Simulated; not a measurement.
# The cost of calculations on CH7GeSi

CH7GeSi (SMILES [CH3][GeH2][SiH2]) has 10 atoms, and is taken here as neutral and with spin multiplicity 2. A run at the r²SCAN-D4/def2-SVP level (99 basis functions) took 3.3 s, on 2 threads of an Arm Neoverse V1.

Neighbour distances include: Ge–Si 2.32 Å, Ge–C 1.98 Å, Ge–H 1.51 Å, Si–H 1.47 Å. Single points, computed with an electronic-structure code. Settings: unrestricted. Each run used 2 threads of an Arm Neoverse V1.
- r²SCAN-D4 (def2-SVP, 99 functions; no search from other starts): 3.3 s; energy −2408.32144 hartree
- HF (STO-3G, 39 functions): 0.22 s; energy −2378.82685 hartree

No cost ratio is given, since the runs differ in settings.

The r²SCAN-D4/def2-SVP run was launched with `dft run input.yaml --threads 2 --pin off --max-ram 4350MiB --events-out events.jsonl --progress --plain --runs-dir runs`.

Each time is the wall time of a single run on a shared host, where other jobs can slow it. The program was a development build of December 2026, and later builds may differ in speed. Unless noted, its times include a search for a lower state from other starts. Results belong to these settings; their convergence is not shown here.
